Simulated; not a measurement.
# Timings for LaGa10O18: PBE, HSE06 and more

The system is a supercell of composition LaGa10O18 with a charge of −3 per cell. A run at the HSE06 level (29 atoms, 1×1×1 shifted k mesh) finished in 25 s, on one NVIDIA H100 GPU and 2 threads of an AMD EPYC 7R13 (Zen 3).

Cell: 29 atoms, edges of 9.250, 5.877 and 6.416 Å, angles of 103.3°, 103.9° and 90°, 11.34 Å³ per atom. Single points with forces, computed with an electronic-structure code. Settings: no spin polarisation. Hardware for each run: one NVIDIA H100 GPU and 2 threads of an AMD EPYC 7R13 (Zen 3).

| Method | Basis | k mesh | Gap (eV) | Largest force (eV/Å) | Wall time |
| --- | --- | --- | --- | --- | --- |
| LDA | PAW (an earlier set), 420 eV | 1×1×1 shifted | 3.58 | 0.551 | 12 s |
| PBE | PAW (an earlier set), 420 eV | 2×2×2 shifted | 3.04 | 0.053 | 11 s |
| r²SCAN | PAW (an earlier set), 500 eV | 1×1×1 shifted | 4.28 | 0.415 | 13 s |
| HSE06 | PAW (an earlier set), 420 eV | 1×1×1 shifted | 5.52 | 0.518 | 25 s |

No ratio to PBE is drawn for r²SCAN or HSE06, since the runs differ in settings. The gap is 1.94 eV wider with HSE06 than with LDA. At one k point in this cell, the results of HSE06 may be off.

Times are wall-clock times, each measured once on a shared host, where other jobs can slow it. Other jobs may have used the GPU too. The times of the program are those of a development build of December 2026. Gaps lie between the cell's highest filled and lowest empty level on the k mesh. The 1×1×1 mesh is coarse, and a denser one would cost more. The results hold for the settings shown, and need not be converged.
